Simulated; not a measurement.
# Timings for C2H4OZn: LDA and PBE0-DH

C2H4OZn has 8 atoms, and is taken here with a charge of −1 and with spin multiplicity 2. A run at the PBE0-DH/6-31G level (62 basis functions) took 6.0 s, on 2 threads of an Intel Xeon Platinum 8375C (Ice Lake). Every run below took under ten seconds.

Neighbour distances include: Zn–O 1.87 Å, Zn–C 2.01 to 2.31 Å, C–O 1.42 Å, C–C 1.55 Å. Single point with forces, run with an electronic-structure code. Settings: def2-TZVPD (201 functions); unrestricted; no search from other starts. LDA took 2.7 s on 2 threads of an Intel Xeon Platinum 8375C (Ice Lake). Result: energy −1929.11686 hartree.

Another geometry was used too. Neighbour distances include: Zn–O 1.92 Å, Zn–C 2.05 to 2.35 Å, C–O 1.40 Å, C–C 1.56 Å. The geometry need not be a minimum. Single point with forces, computed with an electronic-structure code. Settings: 6-31G (62 functions); unrestricted. PBE0-DH (8 frozen orbitals) took 6.0 s on 2 threads of an Intel Xeon Platinum 8375C (Ice Lake). Result: energy −1932.24184 hartree.

The PBE0-DH/6-31G run was launched with `dft run in.yaml --threads 2 --pin off --events-out ev --progress --plain --max-ram 4352MiB`.

Each time is the wall time of a single run on a host shared with other jobs, which makes it rough. The program was a development build of December 2026, and later builds may differ in speed. Unless noted, its times include a search for a lower state from other starts. The results hold for the settings shown, and need not be converged.
